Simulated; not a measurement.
# CuSi2HCl: results and run times by method

CuSi2HCl has 5 atoms, and is taken here with a charge of +1 and with spin multiplicity 1. A run at the r²SCAN-D4/def2-SVP level (90 basis functions) needed 2.1 s, on 2 threads of an Intel Xeon Platinum 8259CL (Cascade Lake). Every run below took under ten seconds.

Neighbour distances: Cu–Si 2.36 to 2.37 Å, Si–Cl 2.00 Å, Si–H 1.48 Å. Single points, run with an electronic-structure code. Hardware for each run: 2 threads of an Intel Xeon Platinum 8259CL (Cascade Lake).
- r²SCAN-D4 (def2-SVP, 90 functions; no search from other starts): 2.1 s; energy −2679.32473 hartree, HOMO–LUMO gap 0.87 eV
- HF (STO-3G, 46 functions): 2.4 s; energy −2646.51133 hartree

No ratio is drawn from the two times, since the runs differ in settings.

The r²SCAN-D4/def2-SVP run was launched with `dft run input.yaml --threads 2 --pin off --max-ram 4350MiB --events-out events.jsonl --progress --plain --runs-dir runs`.

Times are wall-clock times, each measured once on a shared host, where other jobs can slow it. The times of the program are those of a development build of December 2026. Unless noted, its times include a search for a lower state from other starts. Results belong to these settings; their convergence is not shown here.
